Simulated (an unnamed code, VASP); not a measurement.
# Timings for Sc: PBE, HSE06 and more

The system is a crystal of composition Sc. A run at the HSE06 level (3 atoms, 6×6×8 k mesh) needed 23 min in the unnamed code, on 2 threads of an Arm Neoverse V1.

Cell: 3 atoms, space group P6/mmm, edges of 5.122, 5.122 and 3.233 Å, angles of 90°, 90° and 60°, 24.48 Å³ per atom. Single points with forces, stress, bands on a path, DOS and populations, computed with the unnamed code. Settings: no spin polarisation.

| Method | Basis | k mesh | Gap (eV) | Pressure (GPa) | Wall time | Hardware | Notes |
| --- | --- | --- | --- | --- | --- | --- | --- |
| PBE | PAW, 420 eV | 10×10×14 | none | 0.0 | 64 s | 1 thread, Intel Xeon 6975P-C (Granite Rapids) | also Bader charges |
| r²SCAN | PAW, 500 eV | 10×10×14 | none | 0.4 | 2.1 min | 1 thread, Intel Xeon 6975P-C (Granite Rapids) | also Bader charges and fields on a grid |
| HSE06 | PAW, 420 eV | 6×6×8 | none | 1.0 | 23 min | 2 threads, Arm Neoverse V1 | also fields on a grid |

No ratio to PBE is drawn for r²SCAN or HSE06, since the runs differ in hardware or settings.

Starting cell: 3 atoms, space group P6/mmm, edges of 5.476, 5.476 and 3.357 Å, angles of 90°, 90° and 120°, 29.06 Å³ per atom. Relaxations of cell and atoms, run with VASP 6.6.1. Settings: a 6×6×6 k mesh; no spin polarisation.

| Method | Basis | Relaxed volume (Å³/atom) | Gap (eV) |
| --- | --- | --- | --- |
| PBEsol | PAW (Sc_sv), 600 eV | 23.59 | none |
| r²SCAN | PAW (Sc_sv), 550 eV | 24.84 | none |

r²SCAN includes a first relaxation with PBE.

The HSE06 run was launched with `dft run input.yaml --threads 2 --pin off --max-ram 5120MiB --backend cpu --events-out ev --progress --plain --runs-dir out`.

Times are wall-clock times, each measured once on a host shared with other jobs, which makes it rough. The times of the unnamed code are those of a development build of December 2026. Results belong to these settings; their convergence is not shown here.
